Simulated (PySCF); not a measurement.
# The cost of calculations on C12H24Si

C12H24Si (SMILES C=C[Si](C=C)(CCCC)CCCC) has 37 atoms, and is taken here as neutral and with spin multiplicity 1. An NMR calculation at the PBE0/pcSseg-1 level (348 basis functions) needed 1.8 min in PySCF, on 2 threads of an Intel Xeon Platinum 8488C (Sapphire Rapids). Every run below took under five minutes.

Neighbour distances: Si–C 1.88 to 1.89 Å, C–C 1.34 to 1.53 Å, C–H 1.10 to 1.11 Å. NMR calculations, computed with PySCF 2.14.0 (with in-house routines). Settings: pcSseg-1 (348 functions); density fitting. Hardware for each run: 2 threads of an Intel Xeon Platinum 8488C (Sapphire Rapids).

| Method | Mean C shielding (ppm) | Mean H shielding (ppm) | HOMO–LUMO gap (eV) | Wall time | Notes |
| --- | --- | --- | --- | --- | --- |
| PBE0 | 122.9 | 28.93 | 7.15 | 1.8 min | also fields on a grid |
| ωB97X-D | 123.2 | 29.08 | 10.79 | 1.9 min |  |

No ratio is drawn from the two times, since the runs differ in settings.

Each time is the wall time of a single run on a host shared with other jobs, which makes it rough. The results hold for the settings shown, and need not be converged.
